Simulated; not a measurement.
# The cost of calculations on RuSn2

The system is a crystal of composition RuSn2. A run at the HSE06 level (6 atoms, 6×6×6 k mesh) took 20 min, on 2 threads of an AMD EPYC 9R14 (Zen 4).

Starting cell: 6 atoms, space group I4/mcm, edges of 5.340 Å, angles of 106.5°, 106.5° and 115.6°, 19.37 Å³ per atom. Relaxations of cell and atoms, computed with an electronic-structure code. Settings: an 8×8×8 k mesh; no spin polarisation.

| Method | Basis | Relaxed volume (Å³/atom) | Gap (eV) | Wall time | Hardware | Notes |
| --- | --- | --- | --- | --- | --- | --- |
| PBE | PAW, 420 eV | 20.05 | none | 33 s | 2 threads, AMD EPYC 9R14 (Zen 4) |  |
| PBEsol | PAW, 420 eV | 19.23 | none | 2.8 min | 1 thread, Arm Neoverse V2 | also fields on a grid |
| r²SCAN | PAW (an earlier set), 500 eV | 19.60 | none | 77 s | 2 threads, Intel Xeon Platinum 8488C (Sapphire Rapids) |  |

No ratio to PBE is drawn for r²SCAN, since the runs differ in hardware and settings.

Another cell: 6 atoms, space group I4/mcm, edges of 5.399 Å, angles of 106.7°, 106.7° and 115.1°, 20.05 Å³ per atom. Single point with forces, stress, bands on a path, DOS, populations and fields on a grid, computed with an electronic-structure code. Settings: plane waves to 420 eV with PAW; a 6×6×6 k mesh; no spin polarisation. HSE06 took 20 min on 2 threads of an AMD EPYC 9R14 (Zen 4). Result: no gap, pressure −5.4 GPa, largest force 0.176 eV/Å.

The HSE06 run was launched with `dft run input.yaml --threads 2 --pin off --max-ram 5120MiB --backend cpu --events-out ev --progress --plain --runs-dir out`.

Each time is the wall time of a single run on a shared host, where other jobs can slow it. The program was a development build of December 2026, and later builds may differ in speed. The results hold for the settings shown, and need not be converged.
